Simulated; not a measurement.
# What PBE and CCSD(T) cost for TiS2

TiS2 has 3 atoms, and is taken here as neutral and with spin multiplicity 5, which need not be its ground state. A run at the CCSD(T)/def2-TZVPP level (148 basis functions) finished in 1.8 min, on 4 threads of an Arm Neoverse V1, building on an earlier run.

Neighbour distances: Ti–S 2.34 Å. Single points, run with an electronic-structure code. Settings: unrestricted. Each one ran with 4 threads of an Arm Neoverse V1.

| Method | Basis | Energy (hartree) | Correlation energy (hartree) | Wall time | Notes |
| --- | --- | --- | --- | --- | --- |
| PBE-D4 | def2-TZVP (119 functions) | −1645.25251 | – | 13 s | no search from other starts; started from an earlier run |
| B97M-V | def2-TZVP (119 functions) | −1645.39745 | – | 99 s | no search from other starts; started from an earlier run |
| r²SCAN-D4 | def2-TZVP (119 functions) | −1645.73382 | – | 22 s | no search from other starts; started from an earlier run |
| HF | 6-31G (53 functions) | −1643.39570 | – | 2.1 s | no search from other starts |
| PBE0-D4 | def2-TZVP (119 functions) | −1645.33960 | – | 42 s | started from an earlier run |
| r²SCANh-D4 | def2-TZVP (119 functions) | −1645.72177 | – | 22 s | no search from other starts; started from an earlier run |
| ωB97X-V | def2-TZVP (119 functions) | −1645.56199 | – | 47 s | no search from other starts; started from an earlier run |
| B2PLYP | def2-TZVP (119 functions) | −1645.37852 | – | 33 s | 15 frozen orbitals; no search from other starts; started from an earlier run |
| MP2 | def2-TZVP (119 functions) | −1644.08993 | −0.53879 | 7.5 s | 15 frozen orbitals; no search from other starts; started from an earlier run |
| RPA@PBE | def2-TZVP (119 functions) | −1644.44864 | −1.00414 | 17 s | 15 frozen orbitals; no search from other starts; started from an earlier run |
| CCSD(T) | def2-TZVPP (148 functions) | −1644.23677 | −0.68140 | 1.8 min | 15 frozen orbitals; no search from other starts; started from an earlier run |

No ratio to PBE-D4/def2-TZVP is drawn for the higher levels, because of different settings or a start from an earlier run.

The CCSD(T)/def2-TZVPP run was launched with `dft run in.yaml --threads 4 --pin off --events-out ev --progress --plain --max-ram 3916MiB`.

Each time is the wall time of a single run on a shared host, where other jobs can slow it. The times of the program are those of a development build of December 2026. Unless noted, its times include a search for a lower state from other starts. The results hold for the settings shown, and need not be converged.
